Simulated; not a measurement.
# GaAlSiH3OCl: results and run times by method

GaAlSiH3OCl has 8 atoms, and is taken here as neutral and with spin multiplicity 1. A run at the r²SCAN-D4/def2-SVP level (115 basis functions) took 2.9 s, on 2 threads of an AMD EPYC 7R43 (Zen 3).

Neighbour distances include: Ga–O 1.88 Å, Al–Cl 2.04 Å, Al–Si 2.52 Å, Si–O 1.59 Å. Single points, computed with an electronic-structure code. Hardware for each run: 2 threads of an AMD EPYC 7R43 (Zen 3).
- r²SCAN-D4 (def2-SVP, 115 functions; no search from other starts): 2.9 s; energy −2993.34790 hartree, HOMO–LUMO gap 2.60 eV
- HF (STO-3G, 53 functions): 4.2 s; energy −2955.70540 hartree

No cost ratio is given, since the runs differ in settings.

The r²SCAN-D4/def2-SVP run was launched with `dft run input.yaml --threads 2 --pin off --max-ram 4350MiB --events-out events.jsonl --progress --plain --runs-dir runs`.

Each time is the wall time of a single run on a host shared with other jobs, which makes it rough. The program was a development build of December 2026, and later builds may differ in speed. Unless noted, its times include a search for a lower state from other starts. Results belong to these settings; their convergence is not shown here.
